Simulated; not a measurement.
SiH3S2 at 6 levels of theory: results, times and hardware

SiH3S2 has 6 atoms, and is taken here with a charge of +1 and with spin multiplicity 1. A run at the CCSD(T)/def2-TZVPP level (168 basis functions) took 17 s, on 2 threads of an Intel Xeon Platinum 8175M (Skylake). Every run below took under a minute.

Neighbour distances: S–S 2.10 Å, Si–S 2.10 to 2.23 Å, S–H 1.36 Å, Si–H 1.47 Å. Single points, computed with an electronic-structure code. Settings: def2-TZVPP (168 functions). Each one ran with 2 threads of an Intel Xeon Platinum 8175M (Skylake).

Method     Energy (hartree)  Correlation energy (hartree)  HOMO–LUMO gap (eV)  Wall time  Notes
PBE-D4     −1086.96223       –                             –                   2.0 s
r²SCAN-D4  −1087.36606       –                             –                   3.5 s
B3LYP-D4   −1087.50743       –                             –                   2.9 s
PBE0-D4    −1087.05142       –                             5.94                3.5 s
ωB97M-V    −1087.37729       –                             –                   8.0 s
CCSD(T)    −1086.04939       −0.52486                      –                   17 s       15 frozen orbitals

At the same numerical settings on the same kind of machine, r²SCAN-D4 took about 1.8 times as long as PBE-D4, ωB97M-V about 4.1 times and CCSD(T) about 8.7 times.

The CCSD(T) run was launched with:
    dft run in.yaml --threads 2 --pin off --events-out ev --progress --plain --max-ram 4352MiB

Times are wall-clock times, each measured once on a shared host, where other jobs can slow it. The times of the program are those of a development build of December 2026. Unless noted, its times include a search for a lower state from other starts. The results hold for the settings shown, and need not be converged.
